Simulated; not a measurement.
Al2Cl6: results and run times by method

Al2Cl6 has 8 atoms, and is taken here as neutral and with spin multiplicity 1. A run at the CCSD(T)/def2-SVP level (144 basis functions) needed 17 s, on 4 threads of an Arm Neoverse V1, building on an earlier run.

Neighbour distances: Al–Cl 2.06 to 2.59 Å. Single points, run with an electronic-structure code. Settings: no search from other starts; started from an earlier run. Each one ran with 4 threads of an Arm Neoverse V1.

Method     Basis                      Energy (hartree)  Correlation energy (hartree)  HOMO–LUMO gap (eV)  Dipole (D)  Wall time  Notes
PBE-D4     def2-TZVP (296 functions)  −3245.20722       –                             4.38                3.95        5.5 s      also forces
B97M-V     def2-TZVP (296 functions)  −3245.77467       –                             5.14                –           16 s
r²SCAN-D4  def2-TZVP (296 functions)  −3246.37842       –                             5.16                –           10 s
PBE0-D4    def2-TZVP (296 functions)  −3245.47704       –                             6.64                –           13 s
B2PLYP     def2-TZVP (296 functions)  −3245.58934       –                             –                   –           15 s       40 frozen orbitals
CCSD(T)    def2-SVP (144 functions)   −3241.26747       −0.99290                      –                   –           17 s       40 frozen orbitals

No ratio to PBE-D4/def2-TZVP is drawn for the higher levels, since the runs differ in settings.

The CCSD(T)/def2-SVP run was launched with:
    dft run in.yaml --threads 4 --pin off --events-out ev --progress --plain --max-ram 4787MiB

Times are wall-clock times, each measured once on a host shared with other jobs, which makes it rough. The times of the program are those of a development build of December 2026. The results hold for the settings shown, and need not be converged.
